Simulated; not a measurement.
# The cost of calculations on KBH4

The system is a periodic cell of composition KBH4. A run at the r²SCAN level (12 atoms, 6×6×4 k mesh) finished in 42 s, on 1 thread of an Arm Neoverse V1.

Cell: 12 atoms, edges of 4.663, 4.678 and 6.549 Å, angles of 90°, 90.1° and 90°, 11.90 Å³ per atom. Single points with forces and stress, run with an electronic-structure code. Settings: no spin polarisation.
- LDA (plane waves to 420 eV with PAW; 6×6×4 mesh; also populations, fields on a grid and field gradients): 18 s on 1 thread of an Arm Neoverse V1; gap 5.63 eV, pressure −1.1 GPa, largest force 0.186 eV/Å
- PBE (plane waves to 420 eV with PAW; 4×4×4 mesh): 2.0 s on 1 thread of an AMD EPYC 9R45 (Zen 5); gap 6.10 eV, pressure 1.1 GPa, largest force 0.078 eV/Å
- r²SCAN (plane waves to 500 eV with PAW; 6×6×4 mesh; also populations and field gradients): 42 s on 1 thread of an Arm Neoverse V1; gap 6.53 eV, pressure 0.0 GPa, largest force 0.028 eV/Å

No ratio to PBE is drawn for r²SCAN, since the runs differ in hardware and settings.

The r²SCAN run was launched with `dft run input.yaml --threads 1 --pin off --max-ram 2560MiB --backend cpu --events-out ev --progress --plain --runs-dir out`.

Each time is the wall time of a single run on a shared host, where other jobs can slow it. The times of the program are those of a development build of December 2026. Gaps are read on the k mesh, which can miss the band edges. The results hold for the settings shown, and need not be converged.
